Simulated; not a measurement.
# The cost of calculations on GaAl15P16

The system is a periodic cell of composition GaAl15P16. A run at the HSE06 level (96 atoms, 1×1×1 k mesh) needed 67 s, on one NVIDIA H100 GPU and 2 threads of an AMD EPYC 7R13 (Zen 3). Every run below took under five minutes.

Cell: 96 atoms, space group Pm, edges of 11.570, 13.375 and 12.681 Å, angles of 90°, 20.44 Å³ per atom. Single point with forces, populations and analysis of states, computed with an electronic-structure code. Settings: plane waves to 420 eV with PAW; a 1×1×1 k mesh; no spin polarisation. HSE06 took 67 s on one NVIDIA H100 GPU and 2 threads of an AMD EPYC 7R13 (Zen 3). Result: gap 2.65 eV, largest force 0.127 eV/Å.

Starting cell: 96 atoms, space group P1, edges of 11.580, 13.371 and 12.673 Å, angles of 90°, 20.44 Å³ per atom. Relaxation of the atoms and part of the cell, run with an electronic-structure code. Further output: populations. Settings: plane waves to 420 eV with PAW; a 1×1×1 shifted k mesh; no spin polarisation; symmetry off. PBEsol took 11 s on one NVIDIA H100 GPU and 2 threads of an AMD EPYC 7R13 (Zen 3). Result: relaxed volume 20.44 Å³/atom, gap 2.08 eV.

The HSE06 run was launched with `dft run in.yaml --threads 2 --pin off --max-ram 19000MiB --runs-dir r --events-out ev --progress --plain --backend cuda --devices 0, --max-vram 18GiB`.

Each time is the wall time of a single run on a host shared with other jobs, which makes it rough. Other jobs may have used the GPU too. The program was a development build of December 2026, and later builds may differ in speed. Gaps are read on the k mesh, which can miss the band edges. The results hold for the settings shown, and need not be converged.
